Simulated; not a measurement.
Timings for BaCaI4: PBE, HSE06 and more

The system is a crystal of composition BaCaI4. A run at the HSE06 level (6 atoms, 4×4×4 k mesh) finished in 5.3 min, on 4 threads of an Arm Neoverse V2.

Cell: 6 atoms, space group R-3m, edges of 9.711 Å, angles of 34.5°, 43.59 Å³ per atom. Single points with forces and stress, computed with an electronic-structure code. Settings: no spin polarisation.

Method  Basis        k mesh  Gap (eV)  Pressure (GPa)  Largest force (eV/Å)  Wall time  Hardware                    Notes
PBE     PAW, 420 eV  6×6×6   3.03      0.2             0.007                 12 s       4 threads, Arm Neoverse V2  also bands on a path
r²SCAN  PAW, 500 eV  4×4×4   3.44      0.0             0.002                 14 s       2 threads, Arm Neoverse V2
HF      PAW, 420 eV  4×4×4   9.56      3.2             0.028                 7.0 min    4 threads, Arm Neoverse V2  also bands on a path
HSE06   PAW, 420 eV  4×4×4   3.94      −0.1            0.016                 5.3 min    4 threads, Arm Neoverse V2  also bands on a path and fields on a grid
PBE0    PAW, 420 eV  4×4×4   4.63      −0.1            0.018                 5.9 min    4 threads, Arm Neoverse V2  also bands on a path

With matching settings and hardware, PBE0 took about 0.84 times as long as HF. A ratio under one can come from fewer iterations or a quieter host. No ratio to HF is drawn for HSE06, since the runs differ in settings.

Starting cell: 6 atoms, space group R-3m, edges of 9.744 Å, angles of 34.4°, 43.85 Å³ per atom. Relaxations of cell and atoms, run with an electronic-structure code. Settings: a 6×6×6 k mesh; no spin polarisation. Hardware for each run: 4 threads of an Arm Neoverse V2.

Method  Basis        Relaxed volume (Å³/atom)  Gap (eV)  Wall time  Notes
PBEsol  PAW, 420 eV  41.20                     2.86      35 s       also fields on a grid
r²SCAN  PAW, 500 eV  43.59                     3.44      47 s

No ratio is drawn from the two times, since the runs differ in settings.

The HSE06 run was launched with:
    dft run input.yaml --threads 4 --pin off --max-ram 5529MiB --backend cpu --events-out ev --progress --plain --runs-dir out

Each time is the wall time of a single run on a host shared with other jobs, which makes it rough. The times of the program are those of a development build of December 2026. Gaps are read on the k mesh, which can miss the band edges. The results hold for the settings shown, and need not be converged.
